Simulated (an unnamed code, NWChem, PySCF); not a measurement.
ZnHCl: results and run times by method

ZnHCl (SMILES [Cl][ZnH]) has 3 atoms, and is taken here as neutral and with spin multiplicity 1. A run at the RPA@PBE/def2-TZVPP level (120 basis functions) took 6.5 s in the unnamed code, on 4 threads of an Intel Xeon at 2.5 GHz.

Neighbour distances: Zn–Cl 2.10 Å, Zn–H 1.52 Å. Single points, computed with the unnamed code.

Method     Basis                      Energy (hartree)  Correlation energy (hartree)  Wall time  Hardware                   Notes
PBE        STO-3G (28 functions)      −2213.88471       –                             26 s       1 thread, Arm Neoverse V1
revPBE     STO-3G (28 functions)      −2214.19071       –                             36 s       1 thread, Arm Neoverse V1
HF         STO-3G (28 functions)      −2212.42222       –                             0.38 s     1 thread, Arm Neoverse V1
BHLYP      STO-3G (28 functions)      −2214.42082       –                             3.3 s      1 thread, Arm Neoverse V1
CAM-B3LYP  STO-3G (28 functions)      −2214.41862       –                             49 s       1 thread, Arm Neoverse V1
ωB97X      STO-3G (28 functions)      −2214.44512       –                             31 s       1 thread, Arm Neoverse V1
B2PLYP     STO-3G (28 functions)      −2213.88596       –                             6.6 s      1 thread, Arm Neoverse V1  10 frozen orbitals
MP2        def2-SVP (54 functions)    −2238.04213       −0.50258                      3.0 s      1 thread, Arm Neoverse N1  10 frozen orbitals; also forces
CCSD(T)    STO-3G (28 functions)      −2212.56514       −0.14292                      1.8 s      1 thread, Arm Neoverse V1  10 frozen orbitals
CCSDT(Q)   ANO-RCC-MB (28 functions)  −2255.81418       −0.03587                      1.9 s      1 thread, Arm Neoverse N1  10 frozen orbitals; density fitting
full CI    STO-3G (28 functions)      −2212.64775       –                             4.3 min    1 thread, Arm Neoverse V1  10 frozen orbitals

No ratio to PBE/STO-3G is drawn for the higher levels, because of different hardware or settings or searches for a lower state.

Neighbour distances: Zn–Cl 2.10 Å, Zn–H 1.52 Å. The geometry need not be a minimum. Single points, computed with the unnamed code. Settings: def2-TZVPP (120 functions). Hardware for each run: 4 threads of an Intel Xeon at 2.5 GHz.

Method     Energy (hartree)  Correlation energy (hartree)  Wall time  Notes
PBE-D4     −2239.79800       –                             2.5 s
r²SCAN-D4  −2240.21082       –                             3.9 s
RPA@PBE    −2238.85932       −0.96364                      6.5 s      14 frozen orbitals

No ratio to PBE-D4 is drawn for r²SCAN-D4 or RPA@PBE, because of possibly different loads on the hosts.

Neighbour distances: Zn–Cl 2.10 Å, Zn–H 1.52 Å. Single points, computed with NWChem 7.3.0.

Method  Basis                     Energy (hartree)  Correlation energy (hartree)  HOMO–LUMO gap (eV)  Dipole (D)  Hardware                                               Notes
SVWN5   def2-SVP (54 functions)   −2235.43977       –                             –                   1.72        1 thread, Intel Xeon 6975P-C (Granite Rapids)
TPSS    def2-SVP (54 functions)   −2239.86166       –                             –                   –           1 thread, Intel Xeon Platinum 8488C (Sapphire Rapids)  also forces
HF      def2-SVP (54 functions)   −2237.53956       –                             14.04               2.03        1 thread, Intel Xeon Platinum 8488C (Sapphire Rapids)  also forces
B3LYP   def2-TZVP (91 functions)  −2240.32240       –                             –                   1.71        1 thread, Intel Xeon Platinum 8559C (Emerald Rapids)
MP2     def2-SVP (54 functions)   −2238.04213       −0.50258                      –                   –           1 thread, Intel Xeon Platinum 8488C (Sapphire Rapids)  10 frozen orbitals; also forces

No ratio to SVWN5/def2-SVP is drawn for TPSS/def2-SVP, B3LYP/def2-TZVP or MP2/def2-SVP, since the runs differ in hardware and settings.

The geometry is the same as just above. Single points, run with PySCF 2.14.0.

Method   Basis                    Energy (hartree)  Correlation energy (hartree)  HOMO–LUMO gap (eV)  Dipole (D)  Hardware                         Notes
BLYP     6-31G** (57 functions)   −2239.94308       –                             6.05                1.77        1 thread, Intel Xeon at 2.7 GHz  also forces
TPSS     def2-SVP (54 functions)  −2239.86166       –                             6.39                1.73        1 thread, Intel Xeon at 2.7 GHz  also forces
HF       def2-SVP (54 functions)  −2237.53956       –                             14.04               2.03        1 thread, Intel Xeon at 2.7 GHz  also forces
PBE0     def2-SVP (54 functions)  −2239.43039       –                             8.35                1.88        1 thread, Intel Xeon at 2.7 GHz  also forces
MP2      def2-SVP (54 functions)  −2238.04213       −0.50258                      –                   –           1 thread, Intel Xeon at 2.7 GHz  10 frozen orbitals; also forces
CCSD(T)  pcseg-0 (39 functions)   −2233.68059       −0.31257                      –                   –           1 thread, Arm Neoverse V2        10 frozen orbitals

The RPA@PBE/def2-TZVPP run was launched with:
    dft run in.yaml --threads 4 --pin off --events-out ev --progress --plain --max-ram 9574MiB

Times are wall-clock times, each measured once on a host shared with other jobs, which makes it rough. The unnamed code was a development build of December 2026, and later builds may differ in speed. Unless noted, its times include a search for a lower state from other starts. Results belong to these settings; their convergence is not shown here.
